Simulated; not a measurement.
# The cost of calculations on CsAgCl2

The system is a crystal of composition CsAgCl2. A run at the HSE06 level (8 atoms, 4×4×4 k mesh) finished in 2.8 min, on one NVIDIA H100 GPU and 2 threads of an AMD EPYC 7R13 (Zen 3). Every run below took under five minutes.

Cell: 8 atoms, space group Cmcm, edges of 9.891, 9.891 and 5.650 Å, angles of 90°, 90° and 154.2°, 30.07 Å³ per atom. Single points with forces, stress and bands on a path, run with an electronic-structure code. Settings: no spin polarisation.

| Method | Basis | k mesh | Gap (eV) | Pressure (GPa) | Largest force (eV/Å) | Wall time | Hardware | Notes |
| --- | --- | --- | --- | --- | --- | --- | --- | --- |
| PBE | PAW, 420 eV | 6×6×4 | 2.32 | 1.0 | 0.034 | 21 s | 2 threads, AMD EPYC 7R13 (Zen 3) | also fields on a grid |
| r²SCAN | PAW, 500 eV | 6×6×4 | 2.85 | 0.0 | 0.002 | 24 s | 2 threads, AMD EPYC 7R13 (Zen 3) |  |
| HSE06 | PAW, 420 eV | 4×4×4 | 3.77 | 0.7 | 0.028 | 2.8 min | 1 × NVIDIA H100 + 2 threads, AMD EPYC 7R13 (Zen 3) |  |
| PBE0 | PAW, 420 eV | 4×4×4 | 4.49 | 0.6 | 0.028 | 1.8 min | 1 × NVIDIA H100 + 2 threads, AMD EPYC 7R13 (Zen 3) | also fields on a grid |

No ratio to PBE is drawn for r²SCAN, HSE06 or PBE0, since the runs differ in hardware or settings.

Starting cell: 8 atoms, space group Cmcm, edges of 10.017, 10.017 and 5.781 Å, angles of 90°, 90° and 154.2°, 31.57 Å³ per atom. Relaxation of cell and atoms, computed with an electronic-structure code. Further output: fields on a grid. Settings: plane waves to 500 eV with PAW; a 6×6×4 k mesh; no spin polarisation. r²SCAN took 1.9 min on 2 threads of an AMD EPYC 7R13 (Zen 3). Result: relaxed volume 30.07 Å³/atom, gap 2.85 eV.

The r²SCAN (relaxation) run was launched with `dft run input.yaml --threads 2 --pin off --max-ram 18432MiB --backend cpu --events-out ev --progress --plain --runs-dir out`.

Times are wall-clock times, each measured once on a shared host, where other jobs can slow it. Other jobs may have used the GPU too. The program was a development build of December 2026, and later builds may differ in speed. Gaps are read on the k mesh, which can miss the band edges. The results hold for the settings shown, and need not be converged.
